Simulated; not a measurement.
# The cost of calculations on LaCuTe2

The system is a crystal of composition LaCuTe2. A run at the HSE06 level (4 atoms, 4×4×2 k mesh) finished in 33 s, on 4 threads of an Arm Neoverse V1.

Cell: 4 atoms, space group P4/mmm, edges of 4.463, 4.463 and 6.214 Å, angles of 90°, 30.94 Å³ per atom. Single points with forces and stress, computed with an electronic-structure code. Settings: no spin polarisation. Each run used 4 threads of an Arm Neoverse V1.
- r²SCAN (plane waves to 500 eV with PAW; 4×4×4 mesh): 4.8 s; no gap, pressure −0.2 GPa
- HSE06 (plane waves to 420 eV with PAW; 4×4×2 mesh): 33 s; no gap, pressure 0.3 GPa

No cost ratio is given, since the runs differ in settings.

The HSE06 run was launched with `dft run input.yaml --threads 4 --pin off --max-ram 3686MiB --backend cpu --events-out ev --progress --plain --runs-dir out`.

Times are wall-clock times, each measured once on a shared host, where other jobs can slow it. The program was a development build of December 2026, and later builds may differ in speed. The 4×4×2 mesh is coarse, and a denser one would cost more. The results hold for the settings shown, and need not be converged.
